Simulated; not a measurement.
# C2H10N2Sn: results and run times by method

C2H10N2Sn (SMILES [CH3][Sn]([CH3])([NH2])[NH2]) has 15 atoms, and is taken here as neutral and with spin multiplicity 1. A run at the CCSD(T)/def2-SVP level (132 basis functions) needed 24 s, on 4 threads of an Arm Neoverse V2. Every run below took under a minute.

Neighbour distances: Sn–N 2.03 Å, Sn–C 2.14 Å, N–H 1.01 Å, C–H 1.09 Å. Single points, run with an electronic-structure code. Settings: core potential. Each run used 4 threads of an Arm Neoverse V2.

| Method | Basis | Energy (hartree) | Correlation energy (hartree) | HOMO–LUMO gap (eV) | Dipole (D) | Wall time | Notes |
| --- | --- | --- | --- | --- | --- | --- | --- |
| LDA | def2-TZVPP (314 functions) | −404.10605 | – | 4.78 | – | 1.9 s |  |
| revPBE-D4 | def2-TZVPP (314 functions) | −406.15196 | – | 4.80 | – | 3.0 s |  |
| B97M-V | def2-TZVPP (314 functions) | −406.12117 | – | 5.27 | – | 12 s |  |
| r²SCAN-D4 | def2-TZVPP (314 functions) | −406.10800 | – | 5.56 | 1.59 | 6.5 s | also forces |
| HSE06-D4 | def2-TZVPP (314 functions) | −405.90882 | – | 6.25 | – | 5.5 s |  |
| LC-ωPBE | def2-TZVPP (314 functions) | −406.06513 | – | 11.98 | – | 4.0 s |  |
| PBE0-D4 | def2-TZVPP (314 functions) | −405.92229 | – | 7.03 | – | 4.2 s |  |
| PBE-QIDH | def2-TZVPP (314 functions) | −405.69738 | – | – | – | 10 s | 8 frozen orbitals |
| MP2 | def2-TZVPP (314 functions) | −405.03644 | −1.13331 | – | – | 7.0 s | 8 frozen orbitals |
| RPA@PBE | def2-TZVPP (314 functions) | −405.62531 | −1.78183 | – | – | 12 s | 8 frozen orbitals |
| CCSD(T) | def2-SVP (132 functions) | −404.49859 | −0.84171 | – | – | 24 s | 8 frozen orbitals |

On like hardware and at like settings, PBE-QIDH/def2-TZVPP took about 5.3 times as long as LDA/def2-TZVPP, MP2/def2-TZVPP about 3.7 times and RPA@PBE/def2-TZVPP about 6.3 times. No ratio to LDA/def2-TZVPP is drawn for r²SCAN-D4/def2-TZVPP or CCSD(T)/def2-SVP, since the runs differ in settings.

The CCSD(T)/def2-SVP run was launched with `dft run in.yaml --threads 4 --pin off --events-out ev --progress --plain --max-ram 11315MiB`.

Each time is the wall time of a single run on a host shared with other jobs, which makes it rough. The times of the program are those of a development build of December 2026. Unless noted, its times include a search for a lower state from other starts. Results belong to these settings; their convergence is not shown here.
